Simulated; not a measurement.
# How long does r²SCAN take for CH3PSi2?

CH3PSi2 (SMILES C1[Si]2=[SiH]P12) has 7 atoms, and is taken here as neutral and with spin multiplicity 1. A run at the r²SCAN-D4/def2-SVP level (83 basis functions) took 1.6 s, on 2 threads of an Intel Xeon Platinum 8259CL (Cascade Lake). Every run below took under ten seconds.

Neighbour distances include: Si–P 2.19 to 2.55 Å, Si–Si 2.30 Å, C–P 1.85 Å, Si–C 1.93 Å. Single points, computed with an electronic-structure code. Each one ran with 2 threads of an Intel Xeon Platinum 8259CL (Cascade Lake).

| Method | Basis | Energy (hartree) | HOMO–LUMO gap (eV) | Wall time | Notes |
| --- | --- | --- | --- | --- | --- |
| r²SCAN-D4 | def2-SVP (83 functions) | −959.74916 | 1.86 | 1.6 s | no search from other starts |
| HF | STO-3G (35 functions) | −947.12954 | – | 0.22 s |  |

No ratio is drawn from the two times, since the runs differ in settings.

The r²SCAN-D4/def2-SVP run was launched with `dft run input.yaml --threads 2 --pin off --max-ram 4350MiB --events-out events.jsonl --progress --plain --runs-dir runs`.

Times are wall-clock times, each measured once on a shared host, where other jobs can slow it. The program was a development build of December 2026, and later builds may differ in speed. Unless noted, its times include a search for a lower state from other starts. Results belong to these settings; their convergence is not shown here.
